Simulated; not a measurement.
# Timings for GeHClF2: PBE and B3LYP

GeHClF2 has 5 atoms, and is taken here as neutral and with spin multiplicity 1. A geometry optimisation at the B3LYP-D4/def2-SVP level (83 basis functions) took 99 s, on 1 thread of an Arm Neoverse V1. Every run below took under five minutes.

Neighbour distances at the start: Ge–Cl 2.21 Å, Ge–F 1.76 Å, F–H 0.93 Å. No bond of normal length joins GeClF and HF, which come within 2.76 Å. Geometry optimisation, computed with an electronic-structure code. Settings: def2-SVP (83 functions). B3LYP-D4 took 99 s on 1 thread of an Arm Neoverse V1. Result: energy −2737.07984 hartree, dipole 1.73 D.

Neighbour distances at the start: Ge–Cl 2.21 Å, Ge–F 1.77 Å, F–H 0.93 Å. No bond of normal length joins GeClF and HF, which come within 2.75 Å. Geometry optimisation, run with an electronic-structure code. Settings: def2-SVP (83 functions). PBE took 36 s on 2 threads of an AMD EPYC 7R43 (Zen 3). Result: energy −2736.32770 hartree, dipole 1.62 D.

The B3LYP-D4 run was launched with `dft run input.yaml --threads 1 --pin off --max-ram 2048MiB --backend cpu --events-out ev --progress --plain --runs-dir out`.

Times are wall-clock times, each measured once on a host shared with other jobs, which makes it rough. The times of the program are those of a development build of December 2026. Unless noted, its times include a search for a lower state from other starts. Results belong to these settings; their convergence is not shown here.
